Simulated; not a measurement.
# C5HF3N2S at 3 levels of theory: results, times and hardware

C5HF3N2S (SMILES N#Cc1csc(C(F)(F)F)n1) has 12 atoms, and is taken here as neutral and with spin multiplicity 1. A run at the CCSD(T)/def2-SVP level (163 basis functions) took 3.0 min, on 2 threads of an Arm Neoverse V1. Every run below took under five minutes.

Neighbour distances include: C–S 1.71 to 1.75 Å, C–F 1.32 to 1.34 Å, C–N 1.16 to 1.37 Å, C–C 1.39 to 1.51 Å. Single points, run with an electronic-structure code. Each run used 2 threads of an Arm Neoverse V1.
- MP2 (def2-TZVPP, 366 functions; 15 frozen orbitals): 32 s; energy −996.95721 hartree, correlation energy −2.06154 hartree
- CCSD(T) (def2-SVP, 163 functions; 15 frozen orbitals): 3.0 min; energy −995.75355 hartree, correlation energy −1.71515 hartree

No cost ratio is given, since the runs differ in settings.

Another geometry was used too. Neighbour distances include: C–S 1.71 to 1.75 Å, C–F 1.33 to 1.34 Å, C–N 1.14 to 1.35 Å, C–C 1.38 to 1.49 Å. Single point, run with an electronic-structure code. Settings: def2-SVP (163 functions); no search from other starts. r²SCAN-D4 took 5.1 s on 2 threads of an Arm Neoverse V1. Result: energy −997.44351 hartree, HOMO–LUMO gap 4.33 eV.

The CCSD(T)/def2-SVP run was launched with `dft run input.yaml --threads 2 --pin off --max-ram 5220MiB --events-out events.jsonl --progress --plain --runs-dir runs`.

Each time is the wall time of a single run on a host shared with other jobs, which makes it rough. The program was a development build of December 2026, and later builds may differ in speed. Unless noted, its times include a search for a lower state from other starts. Results belong to these settings; their convergence is not shown here.
